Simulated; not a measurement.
# La36O55: results and run times by method

The system is a supercell of composition La36O55 with a charge of −1 per cell. A run at the HSE06 level (91 atoms, 1×1×1 k mesh) finished in 77 s, on one NVIDIA H100 GPU and 4 threads of an AMD EPYC 7R13 (Zen 3), building on an earlier run.

Cell: 91 atoms, edges of 11.822, 11.822 and 12.376 Å, angles of 90°, 90° and 120°, 16.46 Å³ per atom. Single points with forces, run with an electronic-structure code. Settings: a 1×1×1 k mesh; spin-polarised; total moment held. Each run used one NVIDIA H100 GPU and 4 threads of an AMD EPYC 7R13 (Zen 3).
- PBE (plane waves to 420 eV with PAW (an earlier set); started from an earlier run): 2.8 s; gap 1.19 eV, largest force 0.025 eV/Å, net moment 1.00 μB
- r²SCAN (plane waves to 500 eV with PAW (an earlier set)): 5.4 s; gap 1.91 eV, largest force 0.115 eV/Å, net moment 1.00 μB
- HSE06 (plane waves to 420 eV with PAW (an earlier set); started from an earlier run; also populations, field gradients and analysis of states): 77 s; gap 3.26 eV, largest force 0.242 eV/Å, net moment 1.00 μB

No ratio to PBE is drawn for r²SCAN or HSE06, since the runs differ in settings. From PBE to HSE06 the gap goes from 1.19 to 3.26 eV.

Times are wall-clock times, each measured once on a shared host, where other jobs can slow it. Other jobs may have used the GPU too. The times of the program are those of a development build of December 2026. With spin, its times can include a search for a lower state. Gaps lie between the cell's highest filled and lowest empty level on the k mesh. Results belong to these settings; their convergence is not shown here.
